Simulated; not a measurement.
# GaAs: results and run times by method

The system is a crystal of composition GaAs. A relaxation of cell and atoms at the r²SCAN level (2 atoms, 6×6×6 k mesh) needed 40 s, on 1 thread of an Arm Neoverse V2. Every run below took under a minute.

Starting cell: 2 atoms, space group R-3m, edges of 5.487 Å, angles of 34.3°, 23.43 Å³ per atom. Relaxations of cell and atoms, computed with an electronic-structure code. Settings: a 6×6×6 k mesh; no spin polarisation.
- PBE (plane waves to 420 eV with PAW): 5.8 s on 1 thread of an Intel Xeon 6975P-C (Granite Rapids); relaxed volume 19.32 Å³/atom, no gap
- r²SCAN (plane waves to 500 eV with PAW): 40 s on 1 thread of an Arm Neoverse V2; relaxed volume 18.91 Å³/atom, no gap

No ratio is drawn from the two times, since the runs differ in hardware and settings.

The r²SCAN run was launched with `dft run input.yaml --threads 1 --pin off --max-ram 3072MiB --backend cpu --events-out ev --progress --plain --runs-dir out`.

Each time is the wall time of a single run on a host shared with other jobs, which makes it rough. The times of the program are those of a development build of December 2026. The results hold for the settings shown, and need not be converged.
